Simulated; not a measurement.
# Sn2SiH2ClF at 2 levels of theory: results, times and hardware

Sn2SiH2ClF has 7 atoms, and is taken here as neutral and with spin multiplicity 1. A run at the r²SCAN-D4/def2-SVP level (112 basis functions) needed 1.3 s, on 2 threads of an Intel Xeon 6975P-C (Granite Rapids). Every run below took under ten seconds.

Neighbour distances: Sn–Cl 2.56 to 2.59 Å, Sn–Si 2.67 to 3.10 Å, Si–F 1.66 Å, Sn–H 1.98 Å. No bond of normal length joins Sn2SiHClF and H, which come within 2.21 Å. Single points, computed with an electronic-structure code. Hardware for each run: 2 threads of an Intel Xeon 6975P-C (Granite Rapids).

| Method | Basis | Energy (hartree) | HOMO–LUMO gap (eV) | Wall time | Notes |
| --- | --- | --- | --- | --- | --- |
| r²SCAN-D4 | def2-SVP (112 functions) | −1279.10055 | 0.88 | 1.3 s | no search from other starts; core potential |
| HF | STO-3G (79 functions) | −12765.87070 | – | 1.2 s |  |

No cost ratio is given, since the runs differ in settings.

The r²SCAN-D4/def2-SVP run was launched with `dft run input.yaml --threads 2 --pin off --max-ram 4350MiB --events-out events.jsonl --progress --plain --runs-dir runs`.

Times are wall-clock times, each measured once on a host shared with other jobs, which makes it rough. The program was a development build of December 2026, and later builds may differ in speed. Unless noted, its times include a search for a lower state from other starts. The results hold for the settings shown, and need not be converged.
